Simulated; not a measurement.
# Timings for CH6AlClGe: PBE, CCSD(T) and more

CH6AlClGe (SMILES [CH3][GeH2][AlH][Cl]) has 10 atoms, and is taken here as neutral and with spin multiplicity 1. A run at the CCSD(T)/def2-TZVPP level (247 basis functions) finished in 99 s, on 4 threads of an Intel Xeon Platinum 8259CL (Cascade Lake). Every run below took under five minutes.

Neighbour distances include: Al–Ge 2.47 Å, Ge–C 1.96 Å, Al–Cl 2.11 Å, Ge–H 1.55 Å. Single points, computed with an electronic-structure code. Hardware for each run: 4 threads of an Intel Xeon Platinum 8259CL (Cascade Lake).

| Method | Basis | Energy (hartree) | Correlation energy (hartree) | HOMO–LUMO gap (eV) | Dipole (D) | Wall time | Notes |
| --- | --- | --- | --- | --- | --- | --- | --- |
| PBE-D4 | def2-TZVPP (247 functions) | −2820.75572 | – | 3.85 | 1.09 | 2.9 s | also forces |
| r²SCAN-D4 | def2-TZVPP (247 functions) | −2821.36579 | – | 4.33 | 1.08 | 5.5 s | also forces |
| PBE0-D4 | def2-TZVPP (247 functions) | −2820.88293 | – | 5.67 | – | 4.2 s |  |
| ωB97M-V | def2-TZVPP (247 functions) | −2821.26435 | – | 9.33 | 1.05 | 13 s | also forces |
| ωB97X-V | def2-TZVPP (247 functions) | −2821.14791 | – | 9.79 | – | 9.5 s |  |
| B2PLYP | def2-TZVPP (247 functions) | −2820.79832 | – | – | – | 6.5 s | 20 frozen orbitals |
| MP2 | def2-QZVPP (466 functions) | −2819.32942 | −1.00721 | – | – | 27 s | 20 frozen orbitals |
| CCSD(T) | def2-TZVPP (247 functions) | −2819.04397 | −0.78522 | – | – | 99 s | 20 frozen orbitals |

On like hardware and at like settings, r²SCAN-D4/def2-TZVPP took about 1.9 times as long as PBE-D4/def2-TZVPP, and ωB97M-V/def2-TZVPP about 4.4 times. No ratio to PBE-D4/def2-TZVPP is drawn for the other higher levels, since the runs differ in settings.

The CCSD(T)/def2-TZVPP run was launched with `dft run in.yaml --threads 4 --pin off --events-out ev --progress --plain --max-ram 10444MiB`.

Times are wall-clock times, each measured once on a host shared with other jobs, which makes it rough. The program was a development build of December 2026, and later builds may differ in speed. Unless noted, its times include a search for a lower state from other starts. The results hold for the settings shown, and need not be converged.
